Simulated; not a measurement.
# Timings for B2H3Cl: ωB97X-V and RPA@HF

B2H3Cl (SMILES BBCl) has 6 atoms, and is taken here as neutral and with spin multiplicity 3, which need not be its ground state. A run at the RPA@HF/aug-cc-pVDZ level (100 basis functions) took 2.2 s, on 2 threads of an Arm Neoverse V1. Every run below took under a minute.

Neighbour distances: B–Cl 1.75 Å, B–B 1.65 Å, B–H 1.20 Å. Single point, computed with an electronic-structure code. Settings: aug-cc-pVDZ (100 functions); unrestricted. RPA@HF (7 frozen orbitals) took 2.2 s on 2 threads of an Arm Neoverse V1. Result: energy −510.84771 hartree, correlation energy −0.38184 hartree.

Another geometry was used too. Neighbour distances: B–Cl 1.61 Å, B–B 1.46 Å, B–H 1.16 to 1.30 Å. The geometry need not be a minimum. Single point with forces, computed with an electronic-structure code. Settings: cc-pVDZ (61 functions); unrestricted. ωB97X-V took 29 s on 2 threads of an Arm Neoverse V1. Result: energy −511.41239 hartree, dipole 2.63 D.

The RPA@HF/aug-cc-pVDZ run was launched with `dft run in.yaml --threads 2 --pin off --events-out ev --progress --plain --max-ram 4352MiB`.

Each time is the wall time of a single run on a shared host, where other jobs can slow it. The times of the program are those of a development build of December 2026. Unless noted, its times include a search for a lower state from other starts. Results belong to these settings; their convergence is not shown here.
